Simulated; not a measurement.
# The cost of calculations on GaSi2H7O3

GaSi2H7O3 has 13 atoms, and is taken here as neutral and with spin multiplicity 1. A run at the r²SCAN-D4/def2-SVP level (145 basis functions) finished in 4.8 s, on 2 threads of an Arm Neoverse V1. Every run below took under ten seconds.

Neighbour distances: Ga–O 1.75 Å, Si–O 1.62 to 1.64 Å, Si–H 1.45 to 1.47 Å, O–H 0.95 Å. No bond of normal length joins GaHO and Si2H6O2, which come within 2.74 Å. Single points, run with an electronic-structure code. Each one ran with 2 threads of an Arm Neoverse V1.
- r²SCAN-D4 (def2-SVP, 145 functions; no search from other starts): 4.8 s; energy −2733.07363 hartree, HOMO–LUMO gap 4.80 eV
- HF (STO-3G, 58 functions): 2.4 s; energy −2697.69178 hartree

No cost ratio is given, since the runs differ in settings.

The r²SCAN-D4/def2-SVP run was launched with `dft run input.yaml --threads 2 --pin off --max-ram 6090MiB --events-out events.jsonl --progress --plain --runs-dir runs`.

Times are wall-clock times, each measured once on a shared host, where other jobs can slow it. The program was a development build of December 2026, and later builds may differ in speed. Unless noted, its times include a search for a lower state from other starts. The results hold for the settings shown, and need not be converged.
